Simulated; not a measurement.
# The cost of calculations on LaNbO

The system is a crystal of composition LaNbO. A run at the r²SCAN level (3 atoms, 10×10×8 k mesh) finished in 22 s, on 1 thread of an Arm Neoverse V1.

Starting cell: 3 atoms, space group P4/mmm, edges of 3.685, 3.685 and 4.156 Å, angles of 90°, 18.82 Å³ per atom. Relaxation of cell and atoms, computed with an electronic-structure code. Settings: plane waves to 420 eV with PAW; a 10×10×8 k mesh; no spin polarisation. PBE took 45 s on 1 thread of an Arm Neoverse V1. Result: relaxed volume 18.83 Å³/atom, no gap.

Another cell: 3 atoms, space group P4/mmm, edges of 3.686, 3.686 and 4.158 Å, angles of 90°, 18.83 Å³ per atom. Single point with forces and stress, run with an electronic-structure code. Settings: plane waves to 500 eV with PAW; a 10×10×8 k mesh; no spin polarisation. r²SCAN took 22 s on 1 thread of an Arm Neoverse V1. Result: no gap, pressure −0.7 GPa.

The r²SCAN run was launched with `dft run input.yaml --threads 1 --pin off --max-ram 2560MiB --backend cpu --events-out ev --progress --plain --runs-dir out`.

Times are wall-clock times, each measured once on a host shared with other jobs, which makes it rough. The times of the program are those of a development build of December 2026. The results hold for the settings shown, and need not be converged.
